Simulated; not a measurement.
# The cost of calculations on C6H12

C6H12 (SMILES CC=CC(C)C) has 18 atoms, and is taken here as neutral and with spin multiplicity 3, which need not be its ground state. A run at the CCSD/pcseg-2 level (348 basis functions) took 31 s, on one NVIDIA H100 GPU and 2 threads of an AMD EPYC 7R13 (Zen 3). Every run below took under a minute.

Neighbour distances: C–C 1.33 to 1.53 Å, C–H 1.09 to 1.10 Å. Single points, computed with an electronic-structure code. Settings: unrestricted. Hardware for each run: 1 thread of an Arm Neoverse V2.
- HF (3-21G, 78 functions): 2.4 s; energy −232.74734 hartree
- B3LYP (6-31G*, 114 functions): 24 s; energy −235.68580 hartree

No cost ratio is given, since the runs differ in settings.

Neighbour distances: C–C 1.33 to 1.53 Å, C–H 1.09 to 1.10 Å. Single point, computed with an electronic-structure code. Settings: pcseg-2 (348 functions); unrestricted. CCSD (6 frozen orbitals) took 31 s on one NVIDIA H100 GPU and 2 threads of an AMD EPYC 7R13 (Zen 3). Result: energy −235.17404 hartree, correlation energy −1.05297 hartree.

A busy host probably lengthened the run of CCSD.

The CCSD/pcseg-2 run was launched with `dft run in.yaml --threads 2 --pin off --events-out ev --progress --plain --max-ram 32768MiB --backend cuda --devices 0, --max-vram 18GiB`.

Each time is the wall time of a single run on a shared host, where other jobs can slow it. Other jobs may have used the GPU too. The times of the program are those of a development build of December 2026. Unless noted, its times include a search for a lower state from other starts. The results hold for the settings shown, and need not be converged.
